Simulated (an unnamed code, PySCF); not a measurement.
# The cost of calculations on C3H3FO2

C3H3FO2 (SMILES O=C(O)C=CF) has 9 atoms, and is taken here as neutral and with spin multiplicity 1.

Neighbour distances include: C–F 1.32 Å, C–O 1.21 to 1.34 Å, C–C 1.33 to 1.47 Å, O–H 0.97 Å. NMR calculations, computed with PySCF 2.14.0 (with in-house routines). Settings: pcSseg-2 (258 functions); density fitting. Each one ran with 1 thread of an Arm Neoverse N1.

| Method | Mean C shielding (ppm) | Mean H shielding (ppm) | HOMO–LUMO gap (eV) | Wall time |
| --- | --- | --- | --- | --- |
| KT2 | 36.8 | 24.82 | 4.45 | 61 s |
| KT3 | 37.4 | 24.99 | 4.45 | 58 s |
| B3LYP | 23.3 | 24.86 | 6.28 | 45 s |
| PBE0 | 28.5 | 24.70 | 6.75 | 44 s |
| mPW1PW91 | 27.7 | 24.76 | 6.76 | 45 s |

On like hardware and at like settings, PBE0 took about 0.73 times as long as KT2. A ratio under one can come from fewer iterations or a quieter host.

Another geometry was used too. Neighbour distances include: C–F 1.32 Å, C–O 1.21 to 1.35 Å, C–C 1.34 to 1.48 Å, O–H 0.97 Å. Single points, run with the unnamed code. Each run used 2 threads of an Arm Neoverse V1.

| Method | Basis | Energy (hartree) | Correlation energy (hartree) | Notes |
| --- | --- | --- | --- | --- |
| MP2 | def2-TZVPP (228 functions) | −365.83573 | −1.17813 | 6 frozen orbitals |
| CCSD(T) | def2-SVP (99 functions) | −365.20523 | −0.98777 | 6 frozen orbitals |

Another geometry was used too. Neighbour distances include: C–F 1.33 Å, C–O 1.20 to 1.34 Å, C–C 1.33 to 1.47 Å, O–H 0.97 Å. Single point, run with the unnamed code. Settings: def2-SVP (99 functions); no search from other starts. r²SCAN-D4 result: energy −365.94532 hartree.

The MP2/def2-TZVPP run was launched with `dft run input.yaml --threads 2 --pin off --max-ram 4350MiB --events-out events.jsonl --progress --plain --runs-dir runs`.

Each time is the wall time of a single run on a host shared with other jobs, which makes it rough. The results hold for the settings shown, and need not be converged.
